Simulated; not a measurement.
# How long does CCSD(T) take for C2H5BSe?

C2H5BSe (SMILES CCB=[Se]) has 9 atoms, and is taken here as neutral and with spin multiplicity 1. A run at the CCSD(T)/def2-SVP level (99 basis functions) needed 4.8 s, on 2 threads of an Intel Xeon Platinum 8488C (Sapphire Rapids). Every run below took under ten seconds.

Neighbour distances: B–Se 1.74 Å, C–C 1.53 Å, B–C 1.53 Å, C–H 1.10 Å. Single points, run with an electronic-structure code. Each run used 2 threads of an Intel Xeon Platinum 8488C (Sapphire Rapids).

| Method | Basis | Energy (hartree) | Correlation energy (hartree) | HOMO–LUMO gap (eV) | Dipole (D) | Wall time | Notes |
| --- | --- | --- | --- | --- | --- | --- | --- |
| PBE0 | def2-TZVPD (213 functions) | −2505.26817 | – | 6.54 | 2.77 | 4.8 s | also forces |
| MP2 | def2-TZVPP (211 functions) | −2503.94817 | −0.70647 | – | – | 3.3 s | 12 frozen orbitals |
| CCSD(T) | def2-SVP (99 functions) | −2503.48547 | −0.65170 | – | – | 4.8 s | 12 frozen orbitals |

No ratio to PBE0/def2-TZVPD is drawn for MP2/def2-TZVPP or CCSD(T)/def2-SVP, since the runs differ in settings.

Another geometry was used too. Neighbour distances: B–Se 1.71 Å, C–C 1.54 Å, B–C 1.54 Å, C–H 1.09 Å. Single point, computed with an electronic-structure code. Settings: def2-SVP (99 functions); no search from other starts. r²SCAN-D4 took 0.90 s on 2 threads of an Intel Xeon Platinum 8488C (Sapphire Rapids). Result: energy −2505.20855 hartree.

The CCSD(T)/def2-SVP run was launched with `dft run input.yaml --threads 2 --pin off --max-ram 4350MiB --events-out events.jsonl --progress --plain --runs-dir runs`.

Times are wall-clock times, each measured once on a host shared with other jobs, which makes it rough. The program was a development build of December 2026, and later builds may differ in speed. Unless noted, its times include a search for a lower state from other starts. Results belong to these settings; their convergence is not shown here.
